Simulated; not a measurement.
# Timings for Ge5O5: PBE, PBE0 and more

Ge5O5 has 10 atoms, and is taken here with a charge of +1 and with spin multiplicity 2. A run at the PBE0-D4/def2-SVP level (230 basis functions) needed 40 s, on 4 threads of an Arm Neoverse V1.

Neighbour distances: Ge–Ge 2.79 to 2.89 Å, Ge–O 1.75 to 2.17 Å. Single points, computed with an electronic-structure code. Settings: def2-SVP (230 functions); unrestricted; no search from other starts. Each run used 4 threads of an Arm Neoverse V1.

| Method | Energy (hartree) | Wall time | Notes |
| --- | --- | --- | --- |
| PBE-D4 | −10757.63480 | 18 s | started from an earlier run |
| revPBE-D4 | −10758.67772 | 17 s | started from an earlier run |
| PBE0-D4 | −10757.83985 | 40 s |  |

No ratio to PBE-D4 is drawn for PBE0-D4, since the runs differ in settings.

The PBE0-D4 run was launched with `dft run in.yaml --threads 4 --pin off --events-out ev --progress --plain --max-ram 6963MiB`.

Times are wall-clock times, each measured once on a shared host, where other jobs can slow it. The program was a development build of December 2026, and later builds may differ in speed. Results belong to these settings; their convergence is not shown here.
